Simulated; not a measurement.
# The cost of calculations on AlSiNH3Br

AlSiNH3Br has 7 atoms, and is taken here as neutral and with spin multiplicity 1. A run at the r²SCAN-D4/def2-SVP level (97 basis functions) took 7.8 s, on 1 thread of an AMD EPYC (Zen 3). Every run below took under ten seconds.

Neighbour distances include: Si–Br 2.44 Å, Al–Br 2.57 Å, Al–Si 2.72 Å, Si–N 1.61 Å. Single points, computed with an electronic-structure code. Each one ran with 1 thread of an AMD EPYC (Zen 3).

| Method | Basis | Energy (hartree) | HOMO–LUMO gap (eV) | Wall time | Notes |
| --- | --- | --- | --- | --- | --- |
| r²SCAN-D4 | def2-SVP (97 functions) | −3162.02905 | 3.77 | 7.8 s | no search from other starts |
| HF | STO-3G (44 functions) | −3124.74862 | – | 1.6 s |  |

No ratio is drawn from the two times, since the runs differ in settings.

The r²SCAN-D4/def2-SVP run was launched with `dft run input.yaml --threads 1 --pin off --max-ram 2610MiB --events-out events.jsonl --progress --plain --runs-dir runs`.

Times are wall-clock times, each measured once on a host shared with other jobs, which makes it rough. The program was a development build of December 2026, and later builds may differ in speed. Unless noted, its times include a search for a lower state from other starts. Results belong to these settings; their convergence is not shown here.
